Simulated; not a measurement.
# SnPHF2 at 3 levels of theory: results, times and hardware

SnPHF2 (SMILES [F][Sn]([F])=[PH]) has 5 atoms, and is taken here as neutral and with spin multiplicity 1. A run at the CCSD(T)/def2-TZVP level (155 basis functions) finished in 30 s, on 1 thread of an Intel Xeon 6975P-C (Granite Rapids).

Neighbour distances: Sn–P 2.45 Å, Sn–F 2.07 Å, P–H 1.41 Å. Single points, run with an electronic-structure code. Each run used 1 thread of an Intel Xeon 6975P-C (Granite Rapids).
- r²SCAN-D4 (def2-SVP, 77 functions; no search from other starts; core potential): 0.96 s; energy −755.64826 hartree, HOMO–LUMO gap 1.59 eV
- HF (STO-3G, 47 functions): 0.40 s; energy −6496.76580 hartree

No cost ratio is given, since the runs differ in settings.

Another geometry was used too. Neighbour distances: Sn–P 2.35 Å, Sn–F 1.93 to 1.94 Å, P–H 1.44 Å. Single point, run with an electronic-structure code. Settings: def2-TZVP (155 functions); core potential. CCSD(T) (11 frozen orbitals) took 30 s on 1 thread of an Intel Xeon 6975P-C (Granite Rapids). Result: energy −754.67628 hartree, correlation energy −0.99938 hartree.

The CCSD(T)/def2-TZVP run was launched with `dft run input.yaml --threads 1 --pin off --max-ram 2610MiB --events-out events.jsonl --progress --plain --runs-dir runs`.

Each time is the wall time of a single run on a shared host, where other jobs can slow it. The times of the program are those of a development build of December 2026. Unless noted, its times include a search for a lower state from other starts. Results belong to these settings; their convergence is not shown here.
